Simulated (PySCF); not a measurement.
# C8H12 at 2 levels of theory: results, times and hardware

C8H12 (SMILES C1=C(C2CC2)CCC1) has 20 atoms, and is taken here as neutral and with spin multiplicity 1. An NMR calculation at the B3LYP/pcSseg-1 level (196 basis functions) finished in 28 s in PySCF, on 1 thread of an Arm Neoverse V1. Every run below took under a minute.

Neighbour distances: C–C 1.33 to 1.54 Å, C–H 1.08 to 1.09 Å. NMR calculations, run with PySCF 2.14.0 (with in-house routines). Settings: density fitting. Hardware for each run: 1 thread of an Arm Neoverse V1.
- B3LYP (pcSseg-1, 196 functions): 28 s; mean C shielding 127.7 ppm, mean H shielding 29.93 ppm, HOMO–LUMO gap 6.55 eV
- PBE0 (pcSseg-0, 96 functions): 7.2 s; mean C shielding 140.8 ppm, mean H shielding 31.35 ppm, HOMO–LUMO gap 7.16 eV

No ratio is drawn from the two times, since the runs differ in settings.

Each time is the wall time of a single run on a host shared with other jobs, which makes it rough. Results belong to these settings; their convergence is not shown here.
